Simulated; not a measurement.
# C3H6K at 2 levels of theory: results, times and hardware

C3H6K has 10 atoms, and is taken here with a charge of +1 and with spin multiplicity 3, which need not be its ground state. A run at the PBE0/def2-TZVPD level (201 basis functions) finished in 26 s, on 2 threads of an AMD EPYC (Zen 3).

Neighbour distances: K–C 3.07 to 3.31 Å, C–C 1.34 to 1.49 Å, C–H 1.10 Å. Single point, run with an electronic-structure code. Settings: def2-TZVPD (201 functions); unrestricted. PBE0 took 26 s on 2 threads of an AMD EPYC (Zen 3). Result: energy −717.23753 hartree.

Another geometry was used too. Neighbour distances: K–C 2.94 to 3.18 Å, C–C 1.33 to 1.49 Å, C–H 1.08 to 1.09 Å. Single point, computed with an electronic-structure code. Settings: def2-SVP (96 functions); unrestricted; no search from other starts. r²SCAN-D4 took 9.1 s on 2 threads of an AMD EPYC (Zen 3). Result: energy −717.24149 hartree.

The PBE0/def2-TZVPD run was launched with `dft run input.yaml --threads 2 --pin off --max-ram 4350MiB --events-out events.jsonl --progress --plain --runs-dir runs`.

Each time is the wall time of a single run on a shared host, where other jobs can slow it. The times of the program are those of a development build of December 2026. Unless noted, its times include a search for a lower state from other starts. The results hold for the settings shown, and need not be converged.
